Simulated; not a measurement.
# C4H2F3NO: results and run times by method

C4H2F3NO (SMILES FC(F)(F)c1cnco1) has 11 atoms, and is taken here as neutral and with spin multiplicity 1. A run at the CCSD(T)/def2-SVP level (136 basis functions) finished in 39 s, on 4 threads of an Arm Neoverse V1. Every run below took under a minute.

Neighbour distances include: C–F 1.34 Å, C–O 1.35 to 1.36 Å, C–N 1.29 to 1.38 Å, C–C 1.36 to 1.49 Å. Single points, computed with an electronic-structure code. Each one ran with 4 threads of an Arm Neoverse V1.

| Method | Basis | Energy (hartree) | Correlation energy (hartree) | Wall time | Notes |
| --- | --- | --- | --- | --- | --- |
| MP2 | def2-TZVPP (307 functions) | −582.27445 | −1.78528 | 9.0 s | 9 frozen orbitals |
| CCSD(T) | def2-SVP (136 functions) | −581.25812 | −1.46955 | 39 s | 9 frozen orbitals |

No ratio is drawn from the two times, since the runs differ in settings.

Another geometry was used too. Neighbour distances include: C–F 1.34 Å, C–O 1.33 to 1.35 Å, C–N 1.29 to 1.36 Å, C–C 1.37 to 1.49 Å. Single point, computed with an electronic-structure code. Settings: def2-SVP (136 functions); no search from other starts. r²SCAN-D4 took 2.1 s on 4 threads of an Arm Neoverse V1. Result: energy −582.40520 hartree.

The CCSD(T)/def2-SVP run was launched with `dft run input.yaml --threads 4 --pin off --max-ram 7830MiB --events-out events.jsonl --progress --plain --runs-dir runs`.

Times are wall-clock times, each measured once on a shared host, where other jobs can slow it. The times of the program are those of a development build of December 2026. Unless noted, its times include a search for a lower state from other starts. Results belong to these settings; their convergence is not shown here.
